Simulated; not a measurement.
# Timings for C2H4SSi: PBE, CCSD(T) and more

C2H4SSi has 8 atoms, and is taken here as neutral and with spin multiplicity 1. A run at the CCSD(T)/def2-TZVPP level (202 basis functions) needed 51 s, on 2 threads of an Arm Neoverse V2.

Neighbour distances include: C–S 1.61 Å, Si–C 1.71 to 1.81 Å, S–H 1.39 Å, Si–H 1.49 Å. Single points, computed with an electronic-structure code. Settings: def2-TZVPP (202 functions). Each one ran with 2 threads of an Arm Neoverse V2.

| Method | Energy (hartree) | Correlation energy (hartree) | HOMO–LUMO gap (eV) | Wall time | Notes |
| --- | --- | --- | --- | --- | --- |
| PBE-D4 | −765.79836 | – | – | 2.1 s |  |
| r²SCAN-D4 | −766.11306 | – | – | 3.8 s |  |
| B3LYP-D4 | −766.26642 | – | – | 2.4 s |  |
| PBE0-D4 | −765.85507 | – | 3.48 | 2.7 s |  |
| ωB97M-V | −766.12655 | – | – | 8.0 s |  |
| CCSD(T) | −765.11390 | −0.68777 | – | 51 s | 12 frozen orbitals |

On like hardware and at like settings, r²SCAN-D4 took about 1.8 times as long as PBE-D4, ωB97M-V about 3.8 times and CCSD(T) about 24 times.

The CCSD(T) run was launched with `dft run in.yaml --threads 2 --pin off --events-out ev --progress --plain --max-ram 4352MiB`.

Each time is the wall time of a single run on a shared host, where other jobs can slow it. The times of the program are those of a development build of December 2026. Unless noted, its times include a search for a lower state from other starts. The results hold for the settings shown, and need not be converged.
